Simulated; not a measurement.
# The cost of calculations on TaP2

The system is a crystal of composition TaP2. A relaxation of cell and atoms at the r²SCAN level (9 atoms, 12×12×6 k mesh) needed 5.9 min, on 2 threads of an Arm Neoverse V1. Every run below took under ten minutes.

Starting cell: 9 atoms, space group P6_422, edges of 4.714, 4.714 and 6.465 Å, angles of 90°, 90° and 120°, 13.83 Å³ per atom. Relaxation of cell and atoms, computed with an electronic-structure code. Settings: plane waves to 500 eV with PAW; a 12×12×6 k mesh; no spin polarisation. r²SCAN took 5.9 min on 2 threads of an Arm Neoverse V1. Result: relaxed volume 14.32 Å³/atom, no gap.

Starting cell: 9 atoms, space group P6_422, edges of 4.696, 4.696 and 6.466 Å, angles of 90°, 90° and 120°, 13.72 Å³ per atom. Relaxation of cell and atoms, computed with an electronic-structure code. Settings: plane waves to 420 eV with PAW; a 12×12×6 k mesh; no spin polarisation. PBEsol took 77 s on 2 threads of an Intel Xeon 6975P-C (Granite Rapids). Result: relaxed volume 14.02 Å³/atom, no gap.

The r²SCAN run was launched with `dft run input.yaml --threads 2 --pin off --max-ram 5120MiB --backend cpu --events-out ev --progress --plain --runs-dir out`.

Times are wall-clock times, each measured once on a shared host, where other jobs can slow it. The times of the program are those of a development build of December 2026. Results belong to these settings; their convergence is not shown here.
